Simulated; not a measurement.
# C4H10OSSi at 2 levels of theory: results, times and hardware

C4H10OSSi (SMILES [SiH3]C1CC(S)CO1) has 17 atoms, and is taken here as neutral and with spin multiplicity 1. A run at the r²SCAN-D4/def2-SVP level (156 basis functions) took 6.3 s, on 2 threads of an Intel Xeon at 2.5 GHz (Skylake/Cascade Lake). Every run below took under ten seconds.

Neighbour distances include: C–S 1.83 Å, Si–C 1.91 Å, C–O 1.40 to 1.43 Å, C–C 1.53 to 1.54 Å. Single points, run with an electronic-structure code. Hardware for each run: 2 threads of an Intel Xeon at 2.5 GHz (Skylake/Cascade Lake).

| Method | Basis | Energy (hartree) | HOMO–LUMO gap (eV) | Wall time | Notes |
| --- | --- | --- | --- | --- | --- |
| r²SCAN-D4 | def2-SVP (156 functions) | −920.74871 | 5.61 | 6.3 s | no search from other starts |
| HF | STO-3G (53 functions) | −908.09348 | – | 1.2 s |  |

No ratio is drawn from the two times, since the runs differ in settings.

The r²SCAN-D4/def2-SVP run was launched with `dft run input.yaml --threads 2 --pin off --max-ram 5220MiB --events-out events.jsonl --progress --plain --runs-dir runs`.

Each time is the wall time of a single run on a host shared with other jobs, which makes it rough. The program was a development build of December 2026, and later builds may differ in speed. Unless noted, its times include a search for a lower state from other starts. The results hold for the settings shown, and need not be converged.
